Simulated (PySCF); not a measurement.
Si6H12O at 2 levels of theory: results, times and hardware

Si6H12O (SMILES [SiH3]O[SiH]1[SiH2][SiH2][SiH2][SiH2]1) has 19 atoms, and is taken here as neutral and with spin multiplicity 1. An NMR calculation at the PBE0/pcSseg-1 level (221 basis functions) needed 44 s in PySCF, on 1 thread of an Arm Neoverse V1. Every run below took under a minute.

Neighbour distances: Si–Si 2.35 to 2.37 Å, Si–O 1.66 to 1.67 Å, Si–H 1.49 to 1.50 Å. NMR calculations, computed with PySCF 2.14.0 (with in-house routines). Settings: pcSseg-1 (221 functions); density fitting. Hardware for each run: 1 thread of an Arm Neoverse V1.

Method  Mean H shielding (ppm)  HOMO–LUMO gap (eV)  Wall time  Notes
KT3     27.29                   4.28                59 s
PBE0    27.16                   6.00                44 s       continuum solvent, chloroform

No ratio is drawn from the two times, since the runs differ in settings.

Each time is the wall time of a single run on a host shared with other jobs, which makes it rough. The results hold for the settings shown, and need not be converged.
